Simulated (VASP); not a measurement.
# Mg2PbN2: results and run times by method

The system is a crystal of composition Mg2PbN2. A relaxation of cell and atoms at the r²SCAN level (5 atoms, 9×9×4 k mesh) took 13 min in VASP, with 1 MPI rank on an Intel Xeon Platinum 8375C (Ice Lake).

Starting cell: 5 atoms, space group P-3m1, edges of 3.627, 3.627 and 6.566 Å, angles of 90°, 90° and 120°, 14.96 Å³ per atom. Relaxations of cell and atoms, run with VASP 6.6.1. Settings: plane waves to 600 eV with PAW (Mg, N, Pb_d); no spin polarisation.
- PBE (6×6×3 mesh): 90 s with 1 MPI rank on an AMD EPYC (Zen 3); relaxed volume 14.89 Å³/atom, gap 0.63 eV
- TPSS (9×9×4 mesh): 18 min with 1 MPI rank on an Intel Xeon Platinum 8375C (Ice Lake); relaxed volume 14.74 Å³/atom, no gap
- r²SCAN (9×9×4 mesh): 13 min with 1 MPI rank on an Intel Xeon Platinum 8375C (Ice Lake); relaxed volume 14.50 Å³/atom, gap 0.23 eV

No ratio to PBE is drawn for TPSS or r²SCAN, since the runs differ in hardware and settings.

The r²SCAN run was launched with `mpirun -np 1 vasp_std > vasp.out`.

Each time is the wall time of a single run on a shared host, where other jobs can slow it. Gaps are read on the k mesh, which can miss the band edges. Results belong to these settings; their convergence is not shown here.
